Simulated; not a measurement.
Timings for Cr2B3: PBE and r²SCAN

The system is a crystal of composition Cr2B3. A run at the r²SCAN level (10 atoms, 14×14×14 k mesh) took 64 s, on 4 threads of an AMD EPYC 9R45 (Zen 5). Every run below took under five minutes.

Cell: 10 atoms, space group Cmcm, edges of 9.190, 9.190 and 2.945 Å, angles of 90°, 90° and 161.6°, 7.84 Å³ per atom. Single points with forces, stress, bands on a path, DOS, Bader charges, populations and fields on a grid, run with an electronic-structure code. Settings: a 14×14×14 k mesh; no spin polarisation. Each one ran with 4 threads of an AMD EPYC 9R45 (Zen 5).

Method  Basis        Gap (eV)  Pressure (GPa)  Largest force (eV/Å)  Wall time
PBE     PAW, 420 eV  none      0.0             0.005                 40 s
r²SCAN  PAW, 500 eV  none      −4.7            0.147                 64 s

No cost ratio is given, since the runs differ in settings.

The r²SCAN run was launched with:
    dft run input.yaml --threads 4 --pin off --max-ram 8192MiB --backend cpu --events-out ev --progress --plain --runs-dir out

Each time is the wall time of a single run on a host shared with other jobs, which makes it rough. The times of the program are those of a development build of December 2026. Results belong to these settings; their convergence is not shown here.
